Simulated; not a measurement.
# What PBE and r²SCAN cost for Hf2CoGa3

The system is a crystal of composition Hf2CoGa3. A run at the r²SCAN level (6 atoms, 10×10×10 k mesh) took 9.2 min, on 2 threads of an Arm Neoverse N1. Every run below took under ten minutes.

Cell: 6 atoms, space group Cm, edges of 4.187, 5.267 and 5.317 Å, angles of 74.5°, 66.8° and 66.6°, 16.34 Å³ per atom. Single points with forces, stress, Bader charges and fields on a grid, computed with an electronic-structure code. Settings: plane waves to 500 eV with PAW; a 10×10×10 k mesh; no spin polarisation. Hardware for each run: 2 threads of an Arm Neoverse N1.

| Method | Gap (eV) | Pressure (GPa) | Largest force (eV/Å) | Wall time |
| --- | --- | --- | --- | --- |
| PBE | none | 1.1 | 0.089 | 6.0 min |
| r²SCAN | none | −2.5 | 0.138 | 9.2 min |

No ratio is drawn from the two times, since the runs differ in settings.

The r²SCAN run was launched with `dft run input.yaml --threads 2 --pin off --max-ram 4096MiB --backend cpu --events-out ev --progress --plain --runs-dir out`.

Each time is the wall time of a single run on a host shared with other jobs, which makes it rough. The times of the program are those of a development build of December 2026. Results belong to these settings; their convergence is not shown here.
